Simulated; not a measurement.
Timings for C7H6Cl: HF and r²SCAN

C7H6Cl (SMILES [CH2+]c1cccc(Cl)c1) has 14 atoms, and is taken here with a charge of +1 and with spin multiplicity 1. A run at the r²SCAN-D4/def2-SVP level (146 basis functions) needed 2.5 s, on 4 threads of an Arm Neoverse V1. Every run below took under ten seconds.

Neighbour distances: C–Cl 1.71 Å, C–C 1.37 to 1.44 Å, C–H 1.08 Å. Single points, computed with an electronic-structure code. Hardware for each run: 4 threads of an Arm Neoverse V1.

Method     Basis                     Energy (hartree)  Wall time  Notes
r²SCAN-D4  def2-SVP (146 functions)  −729.71266        2.5 s      no search from other starts
HF         STO-3G (50 functions)     −719.63750        0.22 s

No cost ratio is given, since the runs differ in settings.

The r²SCAN-D4/def2-SVP run was launched with:
    dft run input.yaml --threads 4 --pin off --max-ram 7830MiB --events-out events.jsonl --progress --plain --runs-dir runs

Times are wall-clock times, each measured once on a host shared with other jobs, which makes it rough. The times of the program are those of a development build of December 2026. Unless noted, its times include a search for a lower state from other starts. Results belong to these settings; their convergence is not shown here.
